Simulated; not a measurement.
# What PBE and CCSD(T) cost for CH4SeSi

CH4SeSi has 7 atoms, and is taken here as neutral and with spin multiplicity 1. A run at the CCSD(T)/def2-TZVPP level (177 basis functions) finished in 51 s, on 2 threads of an Arm Neoverse V1.

Neighbour distances include: Si–Se 2.48 Å, C–Se 1.98 Å, Si–C 1.92 Å, Se–H 1.47 Å. Single points, computed with an electronic-structure code. Settings: def2-TZVPP (177 functions). Hardware for each run: 2 threads of an Arm Neoverse V1.
- PBE-D4: 2.2 s; energy −2730.97201 hartree
- r²SCAN-D4: 4.6 s; energy −2731.46612 hartree
- B3LYP-D4: 3.3 s; energy −2731.59836 hartree
- PBE0-D4: 3.3 s; energy −2731.07976 hartree, HOMO–LUMO gap 5.27 eV
- ωB97M-V: 11 s; energy −2731.34897 hartree
- CCSD(T) (15 frozen orbitals): 51 s; energy −2729.55971 hartree, correlation energy −0.62343 hartree

At the same numerical settings on the same kind of machine, r²SCAN-D4 took about 2.1 times as long as PBE-D4, ωB97M-V about 4.8 times and CCSD(T) about 23 times.

The CCSD(T) run was launched with `dft run in.yaml --threads 2 --pin off --events-out ev --progress --plain --max-ram 4352MiB`.

Times are wall-clock times, each measured once on a host shared with other jobs, which makes it rough. The times of the program are those of a development build of December 2026. Unless noted, its times include a search for a lower state from other starts. Results belong to these settings; their convergence is not shown here.
